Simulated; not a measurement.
# What LDA and CCSD(T) cost for C4H9B

C4H9B (SMILES C=CCBC) has 14 atoms, and is taken here as neutral and with spin multiplicity 1. A run at the CCSD(T)/def2-TZVPP level (281 basis functions) needed 3.1 min, on 4 threads of an Arm Neoverse V2. Every run below took under five minutes.

Neighbour distances: C–C 1.33 to 1.50 Å, B–C 1.56 to 1.57 Å, C–H 1.08 to 1.10 Å, B–H 1.20 Å. Single points, computed with an electronic-structure code. Each run used 4 threads of an Arm Neoverse V2.

| Method | Basis | Energy (hartree) | Correlation energy (hartree) | HOMO–LUMO gap (eV) | Dipole (D) | Wall time | Notes |
| --- | --- | --- | --- | --- | --- | --- | --- |
| LDA | def2-TZVPP (281 functions) | −180.92934 | – | 4.27 | – | 1.4 s |  |
| revPBE-D4 | def2-TZVPP (281 functions) | −182.70227 | – | 4.40 | – | 2.2 s |  |
| B97M-V | def2-TZVPP (281 functions) | −182.74728 | – | 4.90 | – | 9.0 s |  |
| r²SCAN-D4 | def2-TZVPP (281 functions) | −182.61069 | – | 4.84 | 0.41 | 4.9 s | also forces |
| CAM-B3LYP-D4 | def2-TZVPP (281 functions) | −182.62280 | – | 8.88 | – | 3.1 s |  |
| HSE06-D4 | def2-TZVPP (281 functions) | −182.48663 | – | 5.65 | – | 3.1 s |  |
| PBE0-D4 | def2-TZVPP (281 functions) | −182.49930 | – | 6.44 | – | 2.7 s |  |
| B2PLYP | def2-TZVPP (281 functions) | −182.54781 | – | – | – | 6.0 s | 5 frozen orbitals |
| MP2 | def2-QZVPP (555 functions) | −182.27330 | −0.82893 | – | – | 27 s | 5 frozen orbitals |
| RPA@PBE | def2-TZVPP (281 functions) | −182.72577 | −1.33616 | – | – | 5.5 s | 5 frozen orbitals |
| CCSD(T) | def2-TZVPP (281 functions) | −182.30419 | −0.86830 | – | – | 3.1 min | 5 frozen orbitals |

With matching settings and hardware, B2PLYP/def2-TZVPP took about 4.4 times as long as LDA/def2-TZVPP, RPA@PBE/def2-TZVPP about 4.1 times and CCSD(T)/def2-TZVPP about 140 times. No ratio to LDA/def2-TZVPP is drawn for r²SCAN-D4/def2-TZVPP or MP2/def2-QZVPP, since the runs differ in settings.

The CCSD(T)/def2-TZVPP run was launched with `dft run in.yaml --threads 4 --pin off --events-out ev --progress --plain --max-ram 10444MiB`.

Times are wall-clock times, each measured once on a shared host, where other jobs can slow it. The program was a development build of December 2026, and later builds may differ in speed. Unless noted, its times include a search for a lower state from other starts. The results hold for the settings shown, and need not be converged.
